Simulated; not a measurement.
# AlSi2H6F: results and run times by method

AlSi2H6F (SMILES F[SiH]([AlH2])[SiH3]) has 10 atoms, and is taken here as neutral and with spin multiplicity 1. A run at the r²SCAN-D4/def2-SVP level (98 basis functions) needed 1.3 s, on 2 threads of an Arm Neoverse V2. Every run below took under ten seconds.

Neighbour distances include: Si–Si 2.34 Å, Al–Si 2.44 Å, Si–F 1.65 Å, Si–H 1.46 to 1.49 Å. Single points, computed with an electronic-structure code. Each run used 2 threads of an Arm Neoverse V2.

| Method | Basis | Energy (hartree) | Wall time | Notes |
| --- | --- | --- | --- | --- |
| r²SCAN-D4 | def2-SVP (98 functions) | −924.40848 | 1.3 s | no search from other starts |
| HF | STO-3G (38 functions) | −911.75606 | 0.12 s |  |

No ratio is drawn from the two times, since the runs differ in settings.

The r²SCAN-D4/def2-SVP run was launched with `dft run input.yaml --threads 2 --pin off --max-ram 4350MiB --events-out events.jsonl --progress --plain --runs-dir runs`.

Each time is the wall time of a single run on a shared host, where other jobs can slow it. The program was a development build of December 2026, and later builds may differ in speed. Unless noted, its times include a search for a lower state from other starts. Results belong to these settings; their convergence is not shown here.
